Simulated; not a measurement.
# What PBE and r²SCAN cost for NaIr3InAl3

The system is a crystal of composition NaIr3InAl3. A run at the r²SCAN level (8 atoms, 8×8×4 k mesh) finished in 6.9 min, on 1 thread of an Intel Xeon Platinum 8488C (Sapphire Rapids). Every run below took under ten minutes.

Cell: 8 atoms, space group Pm, edges of 4.545, 4.328 and 8.035 Å, angles of 90°, 91.6° and 90°, 19.75 Å³ per atom. Single points with forces, stress, bands on a path, DOS, Bader charges, populations and fields on a grid, run with an electronic-structure code. Settings: an 8×8×4 k mesh; no spin polarisation. Each run used 1 thread of an Intel Xeon Platinum 8488C (Sapphire Rapids).
- PBE (plane waves to 420 eV with PAW): 4.8 min; no gap, pressure 0.0 GPa, largest force 0.004 eV/Å
- r²SCAN (plane waves to 500 eV with PAW): 6.9 min; no gap, pressure −2.7 GPa, largest force 0.225 eV/Å

No ratio is drawn from the two times, since the runs differ in settings.

The r²SCAN run was launched with `dft run input.yaml --threads 1 --pin off --max-ram 2560MiB --backend cpu --events-out ev --progress --plain --runs-dir out`.

Times are wall-clock times, each measured once on a host shared with other jobs, which makes it rough. The program was a development build of December 2026, and later builds may differ in speed. The results hold for the settings shown, and need not be converged.
